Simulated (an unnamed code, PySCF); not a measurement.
The cost of calculations on C5H7NO2

C5H7NO2 (SMILES C=C(C(C)=O)C(N)=O) has 15 atoms, and is taken here as neutral and with spin multiplicity 1. A run at the CCSD(T)/def2-SVP level (147 basis functions) finished in 41 s in the unnamed code, on 4 threads of an Arm Neoverse V2.

Neighbour distances include: C–O 1.22 Å, C–N 1.35 Å, C–C 1.35 to 1.53 Å, N–H 1.01 to 1.02 Å. Single points, run with the unnamed code. Each run used 4 threads of an Arm Neoverse V2.

Method   Basis                       Energy (hartree)  Correlation energy (hartree)  Wall time  Notes
MP2      def2-TZVPP (346 functions)  −399.21847        −1.46584                      9.6 s      8 frozen orbitals
CCSD(T)  def2-SVP (147 functions)    −398.57354        −1.28046                      41 s       8 frozen orbitals

No ratio is drawn from the two times, since the runs differ in settings.

Another geometry was used too. Neighbour distances include: C–O 1.22 Å, C–N 1.34 Å, C–C 1.34 to 1.52 Å, N–H 1.01 Å. NMR calculation, computed with PySCF 2.14.0 (with in-house routines). Settings: pcSseg-1 (171 functions); density fitting; PBE0. Result: mean C shielding 48.1 ppm, mean H shielding 26.50 ppm, HOMO–LUMO gap 5.15 eV.

Neighbour distances include: C–O 1.22 Å, C–N 1.34 Å, C–C 1.34 to 1.52 Å, N–H 1.01 Å. Single point, run with the unnamed code. Settings: def2-SVP (147 functions); no search from other starts. r²SCAN-D4 took 1.9 s on 4 threads of an Arm Neoverse V2. Result: energy −399.43391 hartree.

The CCSD(T)/def2-SVP run was launched with:
    dft run input.yaml --threads 4 --pin off --max-ram 7830MiB --events-out events.jsonl --progress --plain --runs-dir runs

Each time is the wall time of a single run on a shared host, where other jobs can slow it. The times of the unnamed code are those of a development build of December 2026. Unless noted, its times include a search for a lower state from other starts. The results hold for the settings shown, and need not be converged.
